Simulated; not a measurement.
# Timings for MgPtSi: PBE, r²SCAN and more

The system is a crystal of composition MgPtSi. A relaxation of cell and atoms at the r²SCAN level (12 atoms, 6×10×6 k mesh) finished in 2.7 min, on 4 threads of an Intel Xeon 6975P-C (Granite Rapids).

Starting cell: 12 atoms, space group Pnma, edges of 6.588, 4.123 and 7.237 Å, angles of 90°, 16.38 Å³ per atom. Relaxations of cell and atoms, computed with an electronic-structure code. Settings: a 6×10×6 k mesh; no spin polarisation. Each run used 4 threads of an Intel Xeon 6975P-C (Granite Rapids).

| Method | Basis | Relaxed volume (Å³/atom) | Gap (eV) | Wall time |
| --- | --- | --- | --- | --- |
| LDA | PAW, 420 eV | 15.53 | none | 90 s |
| PBE-D3(BJ) | PAW, 420 eV | 15.70 | none | 1.9 min |
| r²SCAN | PAW, 500 eV | 16.01 | none | 2.7 min |

No ratio to PBE-D3(BJ) is drawn for r²SCAN, since the runs differ in settings.

The r²SCAN run was launched with `dft run input.yaml --threads 4 --pin off --max-ram 10240MiB --backend cpu --events-out ev --progress --plain --runs-dir out`.

Times are wall-clock times, each measured once on a shared host, where other jobs can slow it. The times of the program are those of a development build of December 2026. Results belong to these settings; their convergence is not shown here.
